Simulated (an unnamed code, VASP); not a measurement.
What r²SCAN cost for CsHgI3

The system is a crystal of composition CsHgI3. A relaxation of cell and atoms at the r²SCAN+rVV10 level (10 atoms, 4×4×4 k mesh) finished in 4.6 min in the unnamed code, on 4 threads of an Intel Xeon at 2.5 GHz (Skylake/Cascade Lake).

Starting cell: 10 atoms, space group I4/mcm, edges of 8.373 Å, angles of 120.3°, 120.3° and 89.6°, 41.35 Å³ per atom. Relaxation of cell and atoms, run with the unnamed code. Settings: plane waves to 500 eV with PAW; a 4×4×4 k mesh; no spin polarisation. r²SCAN+rVV10 took 4.6 min on 4 threads of an Intel Xeon at 2.5 GHz (Skylake/Cascade Lake). Result: relaxed volume 42.00 Å³/atom, no gap.

The cell is the same as at the start above. Single point with forces and stress, computed with VASP 6.6.1. Settings: plane waves to 500 eV with PAW (Cs_sv, Hg, I); a 4×4×4 k mesh; no spin polarisation; PBEsol. Result: no gap, pressure 0.1 GPa.

The r²SCAN+rVV10 run was launched with:
    dft run input.yaml --threads 4 --pin off --max-ram 4608MiB --backend cpu --events-out ev --progress --plain --runs-dir out

Times are wall-clock times, each measured once on a host shared with other jobs, which makes it rough. The times of the unnamed code are those of a development build of December 2026. The results hold for the settings shown, and need not be converged.
